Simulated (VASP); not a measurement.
# AcSi2 at 3 levels of theory: results, times and hardware

The system is a crystal of composition AcSi2. A run at the r²SCAN level (3 atoms, 10×10×10 k mesh) finished in 25 min in VASP, with 1 MPI rank on an Intel Xeon.

Cell: 3 atoms, space group I4/mmm, edges of 5.302 Å, angles of 129.6°, 129.6° and 74°, 28.72 Å³ per atom. Single points with forces, stress and fields on a grid, computed with VASP 6.6.1. Settings: a 10×10×10 k mesh; no spin polarisation.

| Method | Basis | Gap (eV) | Pressure (GPa) | Largest force (eV/Å) | Wall time | Hardware |
| --- | --- | --- | --- | --- | --- | --- |
| LDA | PAW (Ac, Si), 500 eV | none | −3.1 | 0.088 | 2.1 min | 1 MPI rank, AMD EPYC (Zen 5) |
| PBEsol | PAW (Ac, Si), 500 eV | none | −2.0 | 0.051 | 2.0 min | 1 MPI rank, AMD EPYC (Zen 5) |
| r²SCAN | PAW (Ac, Si), 800 eV | none | 0.3 | 0.330 | 25 min | 1 MPI rank, Intel Xeon |

No ratio to LDA is drawn for r²SCAN, since the runs differ in hardware and settings. The time of r²SCAN includes a first step with PBE, which took 7.1 min.

Each step of the r²SCAN run was launched with `mpirun -np 1 vasp_std > vasp.out`.

Times are wall-clock times, each measured once on a host shared with other jobs, which makes it rough. The results hold for the settings shown, and need not be converged.
